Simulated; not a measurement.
# What BLYP and MP2 cost for In3H3O6

In3H3O6 has 12 atoms, and is taken here as neutral and with spin multiplicity 1. A run at the MP2/def2-SVP level (177 basis functions) finished in 4.4 s, on 4 threads of an Arm Neoverse V1, building on an earlier run. Every run below took under a minute.

Neighbour distances: In–In 3.39 Å, In–O 1.97 to 2.59 Å, O–O 1.46 to 1.48 Å, O–H 0.97 to 0.98 Å. Single points, run with an electronic-structure code. Settings: no search from other starts; core potential; started from an earlier run. Each run used 4 threads of an Arm Neoverse V1.

| Method | Basis | Energy (hartree) | Correlation energy (hartree) | HOMO–LUMO gap (eV) | Wall time | Notes |
| --- | --- | --- | --- | --- | --- | --- |
| BLYP-D4 | def2-TZVP (354 functions) | −1023.62274 | – | 2.14 | 7.0 s |  |
| revPBE-D4 | def2-TZVP (354 functions) | −1023.79602 | – | 2.20 | 6.5 s |  |
| r²SCAN-D4 | def2-TZVP (354 functions) | −1023.74910 | – | 2.62 | 12 s |  |
| PBE0-D4 | def2-TZVP (354 functions) | −1023.26748 | – | 4.14 | 20 s |  |
| MP2 | def2-SVP (177 functions) | −1019.48166 | −1.37073 | – | 4.4 s | 18 frozen orbitals |

No ratio to BLYP-D4/def2-TZVP is drawn for r²SCAN-D4/def2-TZVP, PBE0-D4/def2-TZVP or MP2/def2-SVP, because of different settings or a start from an earlier run.

The MP2/def2-SVP run was launched with `dft run in.yaml --threads 4 --pin off --events-out ev --progress --plain --max-ram 4787MiB`.

Each time is the wall time of a single run on a shared host, where other jobs can slow it. The times of the program are those of a development build of December 2026. Results belong to these settings; their convergence is not shown here.
